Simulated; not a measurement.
How long does CCSD(T) take for C6H6B2?

C6H6B2 (SMILES BC1=CC(C#C)=CB1) has 14 atoms, and is taken here as neutral and with spin multiplicity 1. A run at the CCSD(T)/def2-SVP level (142 basis functions) took 20 s, on 2 threads of an Intel Xeon 6975P-C (Granite Rapids).

Neighbour distances: C–C 1.21 to 1.51 Å, B–C 1.53 to 1.59 Å, C–H 1.07 to 1.10 Å, B–H 1.21 Å. Single points, run with an electronic-structure code. Each one ran with 2 threads of an Intel Xeon 6975P-C (Granite Rapids).

Method   Basis                       Energy (hartree)  Correlation energy (hartree)  Wall time  Notes
MP2      def2-TZVPP (332 functions)  −281.14098        −1.10056                      19 s       8 frozen orbitals
CCSD(T)  def2-SVP (142 functions)    −280.74893        −1.01364                      20 s       8 frozen orbitals

No cost ratio is given, since the runs differ in settings.

Another geometry was used too. Neighbour distances: C–C 1.20 to 1.49 Å, B–C 1.54 to 1.60 Å, C–H 1.05 to 1.08 Å, B–H 1.17 Å. Single point, computed with an electronic-structure code. Settings: def2-SVP (142 functions); no search from other starts. r²SCAN-D4 took 1.7 s on 2 threads of an Intel Xeon 6975P-C (Granite Rapids). Result: energy −281.40953 hartree, HOMO–LUMO gap 1.86 eV.

The CCSD(T)/def2-SVP run was launched with:
    dft run input.yaml --threads 2 --pin off --max-ram 5220MiB --events-out events.jsonl --progress --plain --runs-dir runs

Each time is the wall time of a single run on a shared host, where other jobs can slow it. The times of the program are those of a development build of December 2026. Unless noted, its times include a search for a lower state from other starts. Results belong to these settings; their convergence is not shown here.
